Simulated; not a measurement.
# Timings for C4H4ClNS2: r²SCAN, CCSD(T) and more

C4H4ClNS2 (SMILES CSc1cnc(Cl)s1) has 12 atoms, and is taken here as neutral and with spin multiplicity 1. A run at the CCSD(T)/def2-SVP level (144 basis functions) finished in 26 s, on 4 threads of an Arm Neoverse V2.

Neighbour distances include: C–Cl 1.72 Å, C–S 1.75 to 1.81 Å, C–N 1.29 to 1.37 Å, C–C 1.38 Å. Single points, run with an electronic-structure code. Each run used 4 threads of an Arm Neoverse V2.

| Method | Basis | Energy (hartree) | Correlation energy (hartree) | Wall time | Notes |
| --- | --- | --- | --- | --- | --- |
| MP2 | def2-TZVPP (337 functions) | −1464.27126 | −1.38323 | 11 s | 20 frozen orbitals |
| CCSD(T) | def2-SVP (144 functions) | −1463.40204 | −1.19200 | 26 s | 20 frozen orbitals |

No cost ratio is given, since the runs differ in settings.

Another geometry was used too. Neighbour distances include: C–Cl 1.69 Å, C–S 1.74 to 1.82 Å, C–N 1.28 to 1.35 Å, C–C 1.37 Å. Single point, run with an electronic-structure code. Settings: def2-SVP (144 functions); no search from other starts. r²SCAN-D4 took 2.0 s on 4 threads of an Arm Neoverse V2. Result: energy −1465.40576 hartree.

The CCSD(T)/def2-SVP run was launched with `dft run input.yaml --threads 4 --pin off --max-ram 7830MiB --events-out events.jsonl --progress --plain --runs-dir runs`.

Times are wall-clock times, each measured once on a host shared with other jobs, which makes it rough. The times of the program are those of a development build of December 2026. Unless noted, its times include a search for a lower state from other starts. Results belong to these settings; their convergence is not shown here.
